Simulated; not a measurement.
SnPNH3 at 2 levels of theory: results, times and hardware

SnPNH3 (SMILES [PH-][NH+]=[SnH]) has 6 atoms, and is taken here as neutral and with spin multiplicity 2. A run at the r²SCAN-D4/def2-SVP level (73 basis functions) finished in 5.1 s, on 1 thread of an Arm Neoverse V2. Every run below took under ten seconds.

Neighbour distances include: Sn–N 2.11 Å, P–N 1.66 Å, Sn–H 1.82 Å, P–H 1.41 Å. Single points, run with an electronic-structure code. Settings: unrestricted. Hardware for each run: 1 thread of an Arm Neoverse V2.

Method     Basis                    Energy (hartree)  Wall time  Notes
r²SCAN-D4  def2-SVP (73 functions)  −612.04696        5.1 s      no search from other starts; core potential
HF         STO-3G (44 functions)    −6355.63766       2.1 s

No ratio is drawn from the two times, since the runs differ in settings.

The r²SCAN-D4/def2-SVP run was launched with:
    dft run input.yaml --threads 1 --pin off --max-ram 2610MiB --events-out events.jsonl --progress --plain --runs-dir runs

Times are wall-clock times, each measured once on a host shared with other jobs, which makes it rough. The program was a development build of December 2026, and later builds may differ in speed. Unless noted, its times include a search for a lower state from other starts. The results hold for the settings shown, and need not be converged.
